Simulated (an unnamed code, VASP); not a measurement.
# How long does PBE0 take for OsPt?

The system is a crystal of composition OsPt. A run at the PBE0 level (2 atoms, 6×6×5 k mesh) needed 33 min in VASP, with 4 MPI ranks on an AMD EPYC 7R13 (Zen 3).

Starting cell: 2 atoms, space group P4/mmm, edges of 2.835, 2.835 and 3.715 Å, angles of 90°, 14.93 Å³ per atom. Relaxation of cell and atoms, computed with the unnamed code. Settings: plane waves to 420 eV with PAW; a 20×20×16 k mesh; no spin polarisation; PBE. Result: relaxed volume 14.90 Å³/atom, no gap.

Another cell: 2 atoms, space group P4/mmm, edges of 2.803, 2.803 and 3.837 Å, angles of 90°, 15.07 Å³ per atom. Single point with forces, stress, populations and fields on a grid, run with VASP 6.6.1. Settings: plane waves to 520 eV with PAW (Os, Pt); a 6×6×5 k mesh; spin-polarised. PBE0 took 33 min with 4 MPI ranks on an AMD EPYC 7R13 (Zen 3). Result: no gap, pressure −13.5 GPa, net moment 0.13 μB.

The time of PBE0 includes a first step with PBE, which took 10 s.

Each step of the PBE0 run was launched with `mpirun -np 4 vasp_std > vasp.out`.

Times are wall-clock times, each measured once on a host shared with other jobs, which makes it rough. The unnamed code was a development build of December 2026. The results hold for the settings shown, and need not be converged.
